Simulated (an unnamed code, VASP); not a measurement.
# Timings for LiLa8Ga8O24: HSE06 and more

The system is a supercell of composition LiLa8Ga8O24 with a charge of +1 per cell. A run at the HSE06 level (41 atoms, 1×1×1 shifted k mesh) finished in 2.4 min in the unnamed code, on 8 threads of an Arm Neoverse V1.

Cell: 41 atoms, edges of 7.729 Å, angles of 90°, 11.26 Å³ per atom. Single points with forces, populations and analysis of states, computed with the unnamed code. Settings: a 1×1×1 shifted k mesh; no spin polarisation; symmetry off. Each run used 8 threads of an Arm Neoverse V1.

| Method | Basis | Gap (eV) | Largest force (eV/Å) | Wall time |
| --- | --- | --- | --- | --- |
| r²SCAN | PAW, 500 eV | 4.67 | 0.218 | 19 s |
| HSE06 | PAW, 420 eV | 5.77 | 0.104 | 2.4 min |

No cost ratio is given, since the runs differ in settings.

Cell: 41 atoms, edges of 7.729 Å, angles of 90°, 11.26 Å³ per atom. Its atoms' positions may differ from those above. Single point with forces and stress, run with VASP 6.6.1. Settings: plane waves to 650 eV with PAW (Ga_d, La, Li_sv, O); a 1×1×1 shifted k mesh; no spin polarisation; symmetry off. PBEsol result: largest force 0.051 eV/Å.

The HSE06 run was launched with `dft run in.yaml --threads 8 --pin off --max-ram 13300MiB --runs-dir r --events-out ev --progress --plain`.

Each time is the wall time of a single run on a shared host, where other jobs can slow it. The times of the unnamed code are those of a development build of December 2026. Gaps lie between the cell's highest filled and lowest empty level on the k mesh. The 1×1×1 mesh is coarse, and a denser one would cost more. The results hold for the settings shown, and need not be converged.
